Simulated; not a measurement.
# The cost of calculations on C3H9GaO2

C3H9GaO2 has 15 atoms, and is taken here with a charge of +1 and with spin multiplicity 2. A run at the r²SCAN50-D3(BJ)-ATM/def2-TZVP level (257 basis functions) took 2.2 min, on 4 threads of an Arm Neoverse V2.

Neighbour distances include: Ga–O 1.79 Å, Ga–C 1.98 Å, C–C 1.52 to 1.53 Å, O–H 0.96 Å. Single point with forces, computed with an electronic-structure code. Settings: def2-TZVPD (326 functions); unrestricted; no search from other starts; density fitting. wPBEh took 15 s on 4 threads of an Arm Neoverse V2. Result: energy −2194.32811 hartree.

Another geometry was used too. Neighbour distances include: Ga–O 1.52 to 2.03 Å, Ga–C 2.22 Å, C–C 1.39 to 1.55 Å, Ga–H 1.88 Å. No bond of normal length joins C3H8GaO2 and H, which come within 1.46 Å. The geometry need not be a minimum. Single point, computed with an electronic-structure code. Settings: def2-TZVP (257 functions); unrestricted. r²SCAN50-D3(BJ)-ATM took 2.2 min on 4 threads of an Arm Neoverse V2. Result: energy −2194.10815 hartree.

The r²SCAN50-D3(BJ)-ATM/def2-TZVP run was launched with `dft run in.yaml --threads 4 --pin off --events-out ev --progress --plain --max-ram 11315MiB`.

Times are wall-clock times, each measured once on a shared host, where other jobs can slow it. The times of the program are those of a development build of December 2026. Unless noted, its times include a search for a lower state from other starts. The results hold for the settings shown, and need not be converged.
